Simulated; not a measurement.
# Timings for C2H7FSSi2: r²SCAN, CCSD(T) and more

C2H7FSSi2 (SMILES C[SiH]1S[SiH2]C1F) has 13 atoms, and is taken here as neutral and with spin multiplicity 1. A run at the CCSD(T)/def2-SVP level (131 basis functions) finished in 9.3 s, on 4 threads of an Arm Neoverse V2. Every run below took under ten seconds.

Neighbour distances include: Si–S 2.18 to 2.19 Å, Si–C 1.87 to 1.92 Å, C–F 1.39 Å, Si–H 1.49 Å. Single points, computed with an electronic-structure code. Each one ran with 4 threads of an Arm Neoverse V2.
- MP2 (def2-TZVPP, 317 functions; 18 frozen orbitals): 5.1 s; energy −1155.80823 hartree, correlation energy −1.00222 hartree
- CCSD(T) (def2-SVP, 131 functions; 18 frozen orbitals): 9.3 s; energy −1155.11456 hartree, correlation energy −0.87065 hartree

No cost ratio is given, since the runs differ in settings.

Another geometry was used too. Neighbour distances include: Si–S 2.16 to 2.19 Å, Si–C 1.89 to 1.93 Å, C–F 1.39 Å, Si–H 1.45 to 1.46 Å. Single point, computed with an electronic-structure code. Settings: def2-SVP (131 functions); no search from other starts. r²SCAN-D4 took 1.4 s on 4 threads of an Arm Neoverse V2. Result: energy −1156.87622 hartree.

The CCSD(T)/def2-SVP run was launched with `dft run input.yaml --threads 4 --pin off --max-ram 7830MiB --events-out events.jsonl --progress --plain --runs-dir runs`.

Each time is the wall time of a single run on a shared host, where other jobs can slow it. The times of the program are those of a development build of December 2026. Unless noted, its times include a search for a lower state from other starts. Results belong to these settings; their convergence is not shown here.
